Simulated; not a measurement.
# The cost of calculations on InGaSe2

The system is a crystal of composition InGaSe2. A run at the r²SCAN level (16 atoms, 4×4×5 k mesh) needed 3.9 min, on 1 thread of an Arm Neoverse V1. Every run below took under five minutes.

Cell: 16 atoms, space group P4/ncc, edges of 8.287, 8.287 and 6.336 Å, angles of 90°, 27.19 Å³ per atom. Single points with forces and stress, run with an electronic-structure code. Settings: no spin polarisation. Hardware for each run: 1 thread of an Arm Neoverse V1.

| Method | Basis | k mesh | Gap (eV) | Pressure (GPa) | Largest force (eV/Å) | Wall time | Notes |
| --- | --- | --- | --- | --- | --- | --- | --- |
| PBE | PAW, 420 eV | 4×4×5 | none | −0.4 | 0.155 | 1.8 min | also populations and field gradients |
| PBEsol | PAW, 420 eV | 2×2×4 | none | −3.0 | 0.315 | 40 s |  |
| r²SCAN | PAW, 500 eV | 4×4×5 | none | −2.3 | 0.461 | 3.9 min | also populations, fields on a grid and field gradients |

No ratio to PBE is drawn for r²SCAN, since the runs differ in settings.

The r²SCAN run was launched with `dft run input.yaml --threads 1 --pin off --max-ram 2560MiB --backend cpu --events-out ev --progress --plain --runs-dir out`.

Times are wall-clock times, each measured once on a host shared with other jobs, which makes it rough. The times of the program are those of a development build of December 2026. The results hold for the settings shown, and need not be converged.
